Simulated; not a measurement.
# ReO4: results and run times by method

ReO4 has 5 atoms, and is taken here as neutral and with spin multiplicity 2. A run at the CCSD(T)/def2-TZVP level (164 basis functions) took 16 min, on 4 threads of an Arm Neoverse V2, building on an earlier run.

Neighbour distances: Re–O 1.69 to 1.88 Å, O–O 1.28 Å. Single points, run with an electronic-structure code. Settings: def2-TZVP (164 functions); unrestricted; no search from other starts; core potential; started from an earlier run. Hardware for each run: 4 threads of an Arm Neoverse V2.

| Method | Energy (hartree) | Correlation energy (hartree) | Dipole (D) | Wall time | Notes |
| --- | --- | --- | --- | --- | --- |
| BLYP-D4 | −379.27685 | – | – | 2.6 s |  |
| PBE-D4 | −379.04989 | – | 0.51 | 2.7 s | also forces |
| B97M-V | −379.15974 | – | – | 12 s |  |
| r²SCAN-D4 | −379.17261 | – | – | 13 s |  |
| PBE0-D4 | −378.92257 | – | – | 6.5 s |  |
| r²SCANh-D4 | −379.10813 | – | – | 13 s |  |
| RPA@PBE | −378.85583 | −2.07594 | – | 5.0 s | 4 frozen orbitals |
| CCSD(T) | −378.36754 | −1.39204 | – | 16 min | 4 frozen orbitals |

No ratio to PBE-D4 is drawn for the higher levels, since the runs differ in settings. ⟨S²⟩ of the unrestricted determinant reaches 1.29, against 0.75 for a pure spin state. The T1 diagnostic reaches 0.093, so coupled cluster is less dependable here than usual.

The CCSD(T) run was launched with `dft run in.yaml --threads 4 --pin off --events-out ev --progress --plain --max-ram 4787MiB`.

Each time is the wall time of a single run on a shared host, where other jobs can slow it. The times of the program are those of a development build of December 2026. Results belong to these settings; their convergence is not shown here.
